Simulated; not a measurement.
# C6H3NOSe at 3 levels of theory: results, times and hardware

C6H3NOSe (SMILES N#Cc1cc(C=O)c[se]1) has 12 atoms, and is taken here as neutral and with spin multiplicity 1. A run at the CCSD(T)/def2-SVP level (159 basis functions) took 2.3 min, on 2 threads of an Arm Neoverse V2. Every run below took under five minutes.

Neighbour distances include: C–Se 1.84 to 1.89 Å, C–O 1.21 Å, C–N 1.17 Å, C–C 1.38 to 1.48 Å. Single points, run with an electronic-structure code. Hardware for each run: 2 threads of an Arm Neoverse V2.

| Method | Basis | Energy (hartree) | Correlation energy (hartree) | Wall time | Notes |
| --- | --- | --- | --- | --- | --- |
| MP2 | def2-TZVPP (338 functions) | −2759.81265 | −1.61540 | 26 s | 17 frozen orbitals |
| CCSD(T) | def2-SVP (159 functions) | −2758.90639 | −1.41723 | 2.3 min | 17 frozen orbitals |

No ratio is drawn from the two times, since the runs differ in settings.

Another geometry was used too. Neighbour distances include: C–Se 1.83 to 1.88 Å, C–O 1.20 Å, C–N 1.15 Å, C–C 1.37 to 1.46 Å. Single point, run with an electronic-structure code. Settings: def2-SVP (159 functions); no search from other starts. r²SCAN-D4 took 4.5 s on 2 threads of an Arm Neoverse V2. Result: energy −2761.16614 hartree, HOMO–LUMO gap 3.27 eV.

The CCSD(T)/def2-SVP run was launched with `dft run input.yaml --threads 2 --pin off --max-ram 5220MiB --events-out events.jsonl --progress --plain --runs-dir runs`.

Each time is the wall time of a single run on a host shared with other jobs, which makes it rough. The program was a development build of December 2026, and later builds may differ in speed. Unless noted, its times include a search for a lower state from other starts. The results hold for the settings shown, and need not be converged.
